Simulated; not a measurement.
# PH4: results and run times by method

PH4 has 5 atoms, and is taken here as neutral and with spin multiplicity 4, which need not be its ground state. A run at the CCSD(T)/def2-QZVPP level (190 basis functions) finished in 36 s, on 4 threads of an Arm Neoverse V2.

Neighbour distances: P–H 1.41 to 1.52 Å. Single points, run with an electronic-structure code.

| Method | Basis | Energy (hartree) | Correlation energy (hartree) | Wall time | Hardware | Notes |
| --- | --- | --- | --- | --- | --- | --- |
| PBE | cc-pVDZ (38 functions) | −343.20976 | – | 1.5 s | 1 thread, Arm Neoverse V2 | unrestricted |
| r²SCAN | cc-pVDZ (38 functions) | −343.35317 | – | 3.4 s | 1 thread, Arm Neoverse V2 | unrestricted |
| HF | cc-pVDZ (38 functions) | −342.68523 | – | 0.39 s | 1 thread, Arm Neoverse V2 | unrestricted |
| B3LYP | cc-pVDZ (38 functions) | −343.39385 | – | 1.8 s | 1 thread, Arm Neoverse V2 | unrestricted |
| HSE06 | cc-pVDZ (38 functions) | −343.23281 | – | 3.3 s | 1 thread, Arm Neoverse V2 | unrestricted |
| PBE0 | cc-pVDZ (38 functions) | −343.24021 | – | 1.7 s | 1 thread, Arm Neoverse V2 | unrestricted |
| B2PLYP | cc-pVDZ (38 functions) | −343.21806 | – | 3.0 s | 1 thread, Arm Neoverse V2 | 5 frozen orbitals; unrestricted |
| MP2 | cc-pVDZ (38 functions) | −342.82439 | −0.13916 | 0.78 s | 1 thread, Arm Neoverse V1 | no frozen orbitals; unrestricted; also forces |
| RPA@PBE | cc-pVDZ (38 functions) | −342.96038 | −0.29016 | 4.3 s | 1 thread, Arm Neoverse V2 | 5 frozen orbitals; unrestricted |
| MRCISD+Q(9,6) | 6-31G* (27 functions) | −342.79473 | – | 0.78 s | 1 thread, Arm Neoverse V1 | frozen core; restricted open-shell |
| BCCD | cc-pVDZ (38 functions) | −342.85102 | −0.16579 | 2.4 s | 1 thread, Arm Neoverse V2 | 5 frozen orbitals; unrestricted |
| CCSD(T) | cc-pVDZ (38 functions) | −342.85631 | −0.17108 | 2.3 s | 1 thread, Arm Neoverse V2 | 5 frozen orbitals; unrestricted |
| CCSD(T) | def2-TZVPP (98 functions) | −342.92588 | −0.20926 | 23 s | 1 × NVIDIA H100 + 2 threads, AMD EPYC 7R13 (Zen 3) | 5 frozen orbitals; unrestricted |
| CCSD(T) | def2-QZVPP (190 functions) | −342.95004 | −0.22055 | 36 s | 4 threads, Arm Neoverse V2 | 5 frozen orbitals; unrestricted |
| CCSDT(Q) | cc-pVDZ (38 functions) | −342.85851 | −0.17327 | 8.0 s | 1 thread, Arm Neoverse V2 | 5 frozen orbitals; unrestricted |

No ratio to PBE/cc-pVDZ is drawn for the higher levels, because of different hardware or settings or searches for a lower state. CCSDT(Q)/cc-pVDZ lies 2.20 millihartree below CCSD(T)/cc-pVDZ.

The CCSD(T)/def2-QZVPP run was launched with `dft run in.yaml --threads 4 --pin off --events-out ev --progress --plain --max-ram 9574MiB`.

Each time is the wall time of a single run on a host shared with other jobs, which makes it rough. Other jobs may have used the GPU too. The times of the program are those of a development build of December 2026. Unless noted, its times include a search for a lower state from other starts. The results hold for the settings shown, and need not be converged.
